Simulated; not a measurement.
# How long does r²SCAN take for LiSc2Os?

The system is a crystal of composition LiSc2Os. A relaxation of cell and atoms at the r²SCAN level (4 atoms, 12×12×12 k mesh) took 21 s, on 1 thread of an AMD EPYC 9R45 (Zen 5).

Starting cell: 4 atoms, space group Fm-3m, edges of 4.610 Å, angles of 60°, 17.31 Å³ per atom. Relaxations of cell and atoms, run with an electronic-structure code. Settings: a 12×12×12 k mesh; no spin polarisation.

| Method | Basis | Relaxed volume (Å³/atom) | Gap (eV) | Wall time | Hardware |
| --- | --- | --- | --- | --- | --- |
| PBE | PAW, 420 eV | 17.41 | none | 14 s | 1 thread, Intel Xeon 6975P-C (Granite Rapids) |
| r²SCAN | PAW, 500 eV | 17.25 | none | 21 s | 1 thread, AMD EPYC 9R45 (Zen 5) |

No ratio is drawn from the two times, since the runs differ in hardware and settings.

The r²SCAN run was launched with `dft run input.yaml --threads 1 --pin off --max-ram 2560MiB --backend cpu --events-out ev --progress --plain --runs-dir out`.

Each time is the wall time of a single run on a shared host, where other jobs can slow it. The times of the program are those of a development build of December 2026. The results hold for the settings shown, and need not be converged.
